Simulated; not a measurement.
# C3H4Si: results and run times by method

C3H4Si has 8 atoms, and is taken here as neutral and with spin multiplicity 1. A run at the CCSD(T)/def2-TZVPP level (191 basis functions) finished in 57 s, on 2 threads of an Arm Neoverse V1.

Neighbour distances: Si–C 1.81 to 1.88 Å, C–C 1.35 to 1.43 Å, Si–H 1.48 Å, C–H 1.08 to 1.09 Å. Single points, run with an electronic-structure code. Settings: def2-TZVPP (191 functions). Hardware for each run: 2 threads of an Arm Neoverse V1.
- PBE-D4: 2.7 s; energy −405.81394 hartree
- r²SCAN-D4: 5.5 s; energy −406.01518 hartree
- B3LYP-D4: 2.8 s; energy −406.14236 hartree
- PBE0-D4: 3.1 s; energy −405.84761 hartree, HOMO–LUMO gap 5.36 eV
- ωB97M-V: 10 s; energy −406.03729 hartree
- CCSD(T) (8 frozen orbitals): 57 s; energy −405.40461 hartree, correlation energy −0.65227 hartree

On like hardware and at like settings, r²SCAN-D4 took about 2.1 times as long as PBE-D4, ωB97M-V about 3.8 times and CCSD(T) about 21 times.

The CCSD(T) run was launched with `dft run in.yaml --threads 2 --pin off --events-out ev --progress --plain --max-ram 4352MiB`.

Each time is the wall time of a single run on a shared host, where other jobs can slow it. The times of the program are those of a development build of December 2026. Unless noted, its times include a search for a lower state from other starts. Results belong to these settings; their convergence is not shown here.
